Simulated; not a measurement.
# Timings for CaPdF6: PBE, HSE06 and more

The system is a crystal of composition CaPdF6. A run at the HSE06 level (8 atoms, 4×4×4 k mesh) finished in 2.2 min, on one NVIDIA H100 GPU and 2 threads of an AMD EPYC 7R13 (Zen 3). Every run below took under five minutes.

Cell: 8 atoms, space group R-3, edges of 5.729 Å, angles of 53.7°, 14.19 Å³ per atom. Single points with forces, stress and bands on a path, run with an electronic-structure code. Settings: no spin polarisation.

| Method | Basis | k mesh | Gap (eV) | Pressure (GPa) | Largest force (eV/Å) | Wall time | Hardware | Notes |
| --- | --- | --- | --- | --- | --- | --- | --- | --- |
| PBE | PAW, 420 eV | 6×6×6 | 2.24 | 3.9 | 0.321 | 6.2 s | 2 threads, AMD EPYC 7R13 (Zen 3) |  |
| r²SCAN | PAW, 500 eV | 6×6×6 | 2.70 | 0.0 | 0.001 | 8.1 s | 2 threads, AMD EPYC 7R13 (Zen 3) |  |
| HSE06 | PAW, 420 eV | 4×4×4 | 4.51 | −0.7 | 0.389 | 2.2 min | 1 × NVIDIA H100 + 2 threads, AMD EPYC 7R13 (Zen 3) | also fields on a grid |
| PBE0 | PAW, 420 eV | 4×4×4 | 5.31 | −0.7 | 0.390 | 1.8 min | 1 × NVIDIA H100 + 2 threads, AMD EPYC 7R13 (Zen 3) |  |

No ratio to PBE is drawn for r²SCAN, HSE06 or PBE0, since the runs differ in hardware or settings.

Starting cell: 8 atoms, space group R-3, edges of 5.747 Å, angles of 54°, 14.44 Å³ per atom. Relaxation of cell and atoms, computed with an electronic-structure code. Settings: plane waves to 500 eV with PAW; a 4×4×4 k mesh; no spin polarisation. r²SCAN took 83 s on 1 thread of an Arm Neoverse V1. Result: relaxed volume 14.18 Å³/atom, gap 2.70 eV.

The r²SCAN (relaxation) run was launched with `dft run input.yaml --threads 1 --pin off --max-ram 2560MiB --backend cpu --events-out ev --progress --plain --runs-dir out`.

Times are wall-clock times, each measured once on a host shared with other jobs, which makes it rough. Other jobs may have used the GPU too. The program was a development build of December 2026, and later builds may differ in speed. Gaps are read on the k mesh, which can miss the band edges. Results belong to these settings; their convergence is not shown here.
